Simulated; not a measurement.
# How long does PBE0 take for In5As4H16?

In5As4H16 has 25 atoms, and is taken here with a charge of −1 and with spin multiplicity 3, which need not be its ground state. A run at the PBE0-D4/def2-TZVP level (538 basis functions) needed 22 s, on one NVIDIA H100 GPU and 2 threads of an AMD EPYC 7R13 (Zen 3). Every run below took under a minute.

Neighbour distances: In–As 2.68 to 2.74 Å, In–H 1.75 Å, As–H 1.53 to 1.54 Å. Single points, run with an electronic-structure code. Settings: def2-TZVP (538 functions); unrestricted; no search from other starts; density fitting; core potential. Each run used one NVIDIA H100 GPU and 2 threads of an AMD EPYC 7R13 (Zen 3).
- PBE-D4 (started from an earlier run): 18 s; energy −9902.49951 hartree
- PBE0-D4: 22 s; energy −9902.76308 hartree

No cost ratio is given, since the runs differ in settings. The highest filled level lies above zero in at least one run, where the extra charge is then held only by the finite basis.

The PBE0-D4 run was launched with `dft run in.yaml --threads 2 --pin off --events-out ev --progress --plain --max-ram 31744MiB --backend cuda --devices 0, --max-vram 18GiB`.

Each time is the wall time of a single run on a host shared with other jobs, which makes it rough. Other jobs may have used the GPU too. The program was a development build of December 2026, and later builds may differ in speed. Results belong to these settings; their convergence is not shown here.
